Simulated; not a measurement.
# The cost of calculations on CH8BrPSi2

CH8BrPSi2 (SMILES C[SiH](Br)P[SiH3]) has 13 atoms, and is taken here as neutral and with spin multiplicity 1. A run at the B3LYP/def2-QZVPP level (596 basis functions) took 37 s, on 4 threads of an Arm Neoverse V2. Every run below took under a minute.

Neighbour distances include: Si–Br 2.23 Å, Si–P 2.23 to 2.24 Å, Si–C 1.90 Å, P–H 1.38 Å. Single points with forces, run with an electronic-structure code. Settings: def2-QZVPP (596 functions). Each one ran with 4 threads of an Arm Neoverse V2.
- B3LYP: 37 s; energy −3537.71257 hartree, HOMO–LUMO gap 6.74 eV, dipole 1.96 D
- CAM-B3LYP: 38 s; energy −3537.73297 hartree, HOMO–LUMO gap 9.32 eV, dipole 2.04 D

The B3LYP run was launched with `dft run input.yaml --threads 4 --pin off --max-ram 10800MiB --backend cpu --events-out ev --progress --plain --runs-dir out`.

Each time is the wall time of a single run on a host shared with other jobs, which makes it rough. The program was a development build of December 2026, and later builds may differ in speed. Unless noted, its times include a search for a lower state from other starts. Results belong to these settings; their convergence is not shown here.
